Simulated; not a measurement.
# Timings for MgZrIr2: PBE and r²SCAN

The system is a crystal of composition MgZrIr2. A relaxation of cell and atoms at the r²SCAN level (4 atoms, 12×12×12 k mesh) finished in 80 s, on 1 thread of an AMD EPYC 7R43 (Zen 3). Every run below took under five minutes.

Starting cell: 4 atoms, space group Fm-3m, edges of 4.516 Å, angles of 60°, 16.29 Å³ per atom. Relaxations of cell and atoms, run with an electronic-structure code. Settings: a 12×12×12 k mesh; no spin polarisation.

| Method | Basis | Relaxed volume (Å³/atom) | Gap (eV) | Wall time | Hardware |
| --- | --- | --- | --- | --- | --- |
| PBE | PAW, 420 eV | 16.55 | none | 39 s | 1 thread, Arm Neoverse V2 |
| r²SCAN | PAW, 500 eV | 16.26 | none | 80 s | 1 thread, AMD EPYC 7R43 (Zen 3) |

No cost ratio is given, since the runs differ in hardware and settings.

The r²SCAN run was launched with `dft run input.yaml --threads 1 --pin off --max-ram 2560MiB --backend cpu --events-out ev --progress --plain --runs-dir out`.

Times are wall-clock times, each measured once on a host shared with other jobs, which makes it rough. The times of the program are those of a development build of December 2026. Results belong to these settings; their convergence is not shown here.
